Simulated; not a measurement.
The cost of calculations on LiBeH3

The system is a crystal of composition LiBeH3. A relaxation of cell and atoms at the r²SCAN level (10 atoms, 6×6×6 k mesh) finished in 3.2 min, on 1 thread of an Arm Neoverse N1. Every run below took under five minutes.

Starting cell: 10 atoms, space group C2, edges of 4.968, 4.968 and 5.140 Å, angles of 99.1°, 99.1° and 46.2°, 9.02 Å³ per atom. Relaxations of cell and atoms, run with an electronic-structure code. Settings: no spin polarisation.

Method  Basis        k mesh  Relaxed volume (Å³/atom)  Gap (eV)  Wall time  Hardware
PBE     PAW, 420 eV  6×6×6   9.15                      4.57      44 s       1 thread, Arm Neoverse V2
PBEsol  PAW, 420 eV  6×6×4   8.80                      4.30      9.3 s      4 threads, Arm Neoverse V1
r²SCAN  PAW, 500 eV  6×6×6   9.08                      5.09      3.2 min    1 thread, Arm Neoverse N1

No ratio to PBE is drawn for r²SCAN, since the runs differ in hardware and settings.

The r²SCAN run was launched with:
    dft run input.yaml --threads 1 --pin off --max-ram 2560MiB --backend cpu --events-out ev --progress --plain --runs-dir out

Each time is the wall time of a single run on a shared host, where other jobs can slow it. The times of the program are those of a development build of December 2026. Gaps are read on the k mesh, which can miss the band edges. Results belong to these settings; their convergence is not shown here.
